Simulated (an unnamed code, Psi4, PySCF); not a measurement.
# How long does CCSD(T) take for TiBr4?

TiBr4 (SMILES [Br][Ti]([Br])([Br])[Br]) has 5 atoms, and is taken here as neutral and with spin multiplicity 1. A run at the CCSD(T)/def2-TZVPP level (256 basis functions) took 29 s in the unnamed code, on one NVIDIA H100 GPU and 2 threads of an AMD EPYC 7R13 (Zen 3).

Neighbour distances: Ti–Br 2.31 Å. Single points, computed with the unnamed code.

| Method | Basis | Energy (hartree) | Correlation energy (hartree) | HOMO–LUMO gap (eV) | Wall time | Hardware | Notes |
| --- | --- | --- | --- | --- | --- | --- | --- |
| LDA | def2-TZVPP (256 functions) | −11130.13603 | – | 3.02 | 3.8 s | 2 threads, AMD EPYC 7R13 (Zen 3) |  |
| BLYP-D4 | def2-TZVPP (256 functions) | −11146.53300 | – | 3.03 | 6.5 s | 2 threads, AMD EPYC 7R13 (Zen 3) |  |
| B97M-V | def2-TZVPP (256 functions) | −11144.31135 | – | 3.46 | 27 s | 2 threads, AMD EPYC 7R13 (Zen 3) |  |
| r²SCAN-D4 | def2-TZVPP (256 functions) | −11146.29945 | – | 3.39 | 16 s | 2 threads, AMD EPYC 7R13 (Zen 3) | also forces |
| CAM-B3LYP-D4 | def2-TZVPP (256 functions) | −11146.89251 | – | 7.30 | 25 s | 2 threads, AMD EPYC 7R13 (Zen 3) |  |
| HSE06-D4 | def2-TZVPP (256 functions) | −11144.98885 | – | 4.29 | 20 s | 2 threads, AMD EPYC 7R13 (Zen 3) |  |
| PBE0-D4 | def2-TZVPP (256 functions) | −11144.97866 | – | 5.05 | 17 s | 2 threads, AMD EPYC 7R13 (Zen 3) |  |
| PBE-QIDH | def2-TZVPP (256 functions) | −11143.62808 | – | – | 28 s | 2 threads, AMD EPYC 7R13 (Zen 3) | 41 frozen orbitals |
| MP2 | def2-QZVPP (449 functions) | −11141.39677 | −2.86541 | – | 20 s | 1 × NVIDIA H100 + 2 threads, AMD EPYC 7R13 (Zen 3) | 41 frozen orbitals |
| RPA@PBE | def2-TZVPP (256 functions) | −11140.47777 | −2.28856 | – | 13 s | 2 threads, AMD EPYC 7R13 (Zen 3) | 41 frozen orbitals |
| CCSD(T) | def2-TZVPP (256 functions) | −11139.93851 | −1.61985 | – | 29 s | 1 × NVIDIA H100 + 2 threads, AMD EPYC 7R13 (Zen 3) | 41 frozen orbitals |

At the same numerical settings on the same kind of machine, B97M-V/def2-TZVPP took about 4.1 times as long as BLYP-D4/def2-TZVPP, PBE0-D4/def2-TZVPP about 2.5 times and PBE-QIDH/def2-TZVPP about 4.3 times. No ratio to BLYP-D4/def2-TZVPP is drawn for the other higher levels, because of different hardware or settings or possibly different loads on the hosts. A busy host probably lengthened the runs of MP2/def2-QZVPP and CCSD(T)/def2-TZVPP.

Neighbour distances: Ti–Br 2.31 Å. Single points, run with Psi4 1.11. Settings: def2-SVP (159 functions).

| Method | Energy (hartree) | Correlation energy (hartree) | HOMO–LUMO gap (eV) | Hardware | Notes |
| --- | --- | --- | --- | --- | --- |
| PBE | −11143.25345 | – | 2.99 | 1 thread, Intel Xeon 6975P-C (Granite Rapids) | also forces |
| r²SCAN | −11144.96694 | – | 3.27 | 1 thread, AMD EPYC 9R45 (Zen 5) |  |
| HF | −11136.92436 | – | 11.35 | 1 thread, Intel Xeon 6975P-C (Granite Rapids) | also forces |
| HSE06 | −11143.55347 | – | 4.14 | 1 thread, AMD EPYC 9R45 (Zen 5) |  |
| DSD-PBEP86 | −11141.05887 | – | – | 1 thread, Intel Xeon 6975P-C (Granite Rapids) | 41 frozen orbitals; density fitting for correlation |
| MP2 | −11138.19265 | −1.26829 | – | 1 thread, Intel Xeon 6975P-C (Granite Rapids) | 41 frozen orbitals |
| MP3 | −11138.11573 | −1.19137 | – | 1 thread, Intel Xeon 6975P-C (Granite Rapids) | 41 frozen orbitals; density fitting for correlation |

Neighbour distances: Ti–Br 2.31 Å. Single points, computed with PySCF 2.14.0. Settings: def2-TZVPP (256 functions); density fitting. Each run used 1 thread of an Intel Xeon at 2.3 GHz.

| Method | Energy (hartree) | HOMO–LUMO gap (eV) | Notes |
| --- | --- | --- | --- |
| PBE-D4 | −11144.62793 | 3.07 |  |
| r²SCAN-D4 | −11146.29906 | 3.39 |  |
| PBE0-D4 | −11144.97880 | 5.05 |  |
| PBE-QIDH | −11143.46243 | – | 61 frozen orbitals |

The CCSD(T)/def2-TZVPP run was launched with `dft run in.yaml --threads 2 --pin off --events-out ev --progress --plain --max-ram 32768MiB --backend cuda --devices 0, --max-vram 18GiB`.

Times are wall-clock times, each measured once on a shared host, where other jobs can slow it. Other jobs may have used the GPU too. The times of the unnamed code are those of a development build of December 2026. Unless noted, its times include a search for a lower state from other starts. The results hold for the settings shown, and need not be converged.
